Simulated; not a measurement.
# Pd2Ag at 8 levels of theory: results, times and hardware

Pd2Ag has 3 atoms, and is taken here with a charge of −1 and with spin multiplicity 5, which need not be its ground state. A run at the CCSD(T)/def2-TZVPD level (120 basis functions) finished in 2.0 min, on 4 threads of an Arm Neoverse V2, building on an earlier run. Every run below took under five minutes.

Neighbour distances: Pd–Ag 2.66 Å, Pd–Pd 2.43 Å. Single points, computed with an electronic-structure code. Settings: def2-TZVPD (120 functions); unrestricted; no search from other starts; core potential; started from an earlier run. Each run used 4 threads of an Arm Neoverse V2.

| Method | Energy (hartree) | Correlation energy (hartree) | Wall time | Notes |
| --- | --- | --- | --- | --- |
| PBE-D4 | −402.88824 | – | 3.8 s |  |
| r²SCAN-D4 | −402.96190 | – | 8.0 s |  |
| B3LYP-D4 | −402.95928 | – | 8.5 s |  |
| CAM-B3LYP-D4 | −402.67837 | – | 16 s |  |
| ωB97M-V | −402.55325 | – | 1.8 min |  |
| B2PLYP | −402.34993 | – | 15 s | no frozen orbitals |
| RPA@PBE | −402.03748 | −2.00823 | 4.3 s | no frozen orbitals |
| CCSD(T) | −401.57977 | −1.37999 | 2.0 min | no frozen orbitals |

No ratio to PBE-D4 is drawn for the higher levels, because of different settings or a start from an earlier run. The highest filled level lies above zero in at least one run, where the extra charge is then held only by the finite basis. ⟨S²⟩ of the unrestricted determinant reaches 6.15, against 6.00 for a pure spin state. The T1 diagnostic reaches 0.053, so coupled cluster is less dependable here than usual.

The CCSD(T) run was launched with `dft run in.yaml --threads 4 --pin off --events-out ev --progress --plain --max-ram 3916MiB`.

Times are wall-clock times, each measured once on a shared host, where other jobs can slow it. The program was a development build of December 2026, and later builds may differ in speed. Results belong to these settings; their convergence is not shown here.
